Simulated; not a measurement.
# C3H4FLi: results and run times by method

C3H4FLi has 9 atoms, and is taken here as neutral and with spin multiplicity 1. A run at the r²SCAN-D4/def2-SVP level (85 basis functions) needed 2.7 s, on 2 threads of an Intel Xeon at 2.5 GHz (Skylake/Cascade Lake).

Neighbour distances: C–C 1.30 to 1.50 Å, Li–F 1.53 Å, Li–C 2.30 to 2.50 Å, C–H 1.06 to 1.09 Å. Single points, computed with an electronic-structure code. Each one ran with 2 threads of an Intel Xeon at 2.5 GHz (Skylake/Cascade Lake).
- r²SCAN-D4 (def2-SVP, 85 functions; no search from other starts): 2.7 s; energy −223.75102 hartree
- HF (STO-3G, 29 functions): 0.51 s; energy −219.79823 hartree

No cost ratio is given, since the runs differ in settings.

The r²SCAN-D4/def2-SVP run was launched with `dft run input.yaml --threads 2 --pin off --max-ram 4350MiB --events-out events.jsonl --progress --plain --runs-dir runs`.

Each time is the wall time of a single run on a shared host, where other jobs can slow it. The program was a development build of December 2026, and later builds may differ in speed. Unless noted, its times include a search for a lower state from other starts. Results belong to these settings; their convergence is not shown here.
